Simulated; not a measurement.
# CaGaBH2 at 3 levels of theory: results, times and hardware

CaGaBH2 (SMILES [BH2-]1[Ca][Ga+]1) has 5 atoms, and is taken here as neutral and with spin multiplicity 1. A run at the CCSD(T)/def2-TZVPP level (143 basis functions) took 31 s, on 2 threads of an Arm Neoverse V1. Every run below took under a minute.

Neighbour distances: Ca–Ga 3.04 Å, Ga–B 2.13 Å, Ca–B 2.59 Å, B–H 1.21 Å. Single points, computed with an electronic-structure code. Each run used 2 threads of an Arm Neoverse V1.
- PBE0 (def2-TZVPD, 145 functions; also forces): 3.9 s; energy −2627.96671 hartree, HOMO–LUMO gap 2.38 eV, dipole 5.32 D
- CCSD(T) (def2-TZVPP, 143 functions; 15 frozen orbitals): 31 s; energy −2626.38283 hartree, correlation energy −0.60000 hartree

No cost ratio is given, since the runs differ in settings.

Another geometry was used too. Neighbour distances: Ca–Ga 2.84 Å, Ga–B 2.17 Å, Ca–B 2.36 Å, B–H 1.22 Å. Single point, run with an electronic-structure code. Settings: def2-SVP (80 functions); no search from other starts. r²SCAN-D4 took 1.5 s on 2 threads of an Arm Neoverse V1. Result: energy −2628.00604 hartree.

The CCSD(T)/def2-TZVPP run was launched with `dft run input.yaml --threads 2 --pin off --max-ram 4350MiB --events-out events.jsonl --progress --plain --runs-dir runs`.

Times are wall-clock times, each measured once on a host shared with other jobs, which makes it rough. The program was a development build of December 2026, and later builds may differ in speed. Unless noted, its times include a search for a lower state from other starts. Results belong to these settings; their convergence is not shown here.
